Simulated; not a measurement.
# The cost of calculations on C2H3S

C2H3S (SMILES C=C[S-]) has 6 atoms, and is taken here with a charge of −1 and with spin multiplicity 3, which need not be its ground state. A run at the PBE0/def2-TZVPD level (147 basis functions) took 48 s, on 1 thread of an Intel Xeon at 2.5 GHz (Skylake/Cascade Lake). Every run below took under a minute.

Neighbour distances: C–S 1.73 Å, C–C 1.36 Å, C–H 1.09 to 1.10 Å. Single point, run with an electronic-structure code. Settings: def2-TZVPD (147 functions); unrestricted. PBE0 took 48 s on 1 thread of an Intel Xeon at 2.5 GHz (Skylake/Cascade Lake). Result: energy −475.91304 hartree.

Another geometry was used too. Neighbour distances: C–S 1.70 Å, C–C 1.34 Å, C–H 1.08 to 1.09 Å. Single point, computed with an electronic-structure code. Settings: def2-SVPD (91 functions); unrestricted; no search from other starts. r²SCAN-D4 took 6.0 s on 1 thread of an Intel Xeon at 2.5 GHz (Skylake/Cascade Lake). Result: energy −475.85630 hartree.

The PBE0/def2-TZVPD run was launched with `dft run input.yaml --threads 1 --pin off --max-ram 2610MiB --events-out events.jsonl --progress --plain --runs-dir runs`.

Each time is the wall time of a single run on a host shared with other jobs, which makes it rough. The times of the program are those of a development build of December 2026. Unless noted, its times include a search for a lower state from other starts. The results hold for the settings shown, and need not be converged.
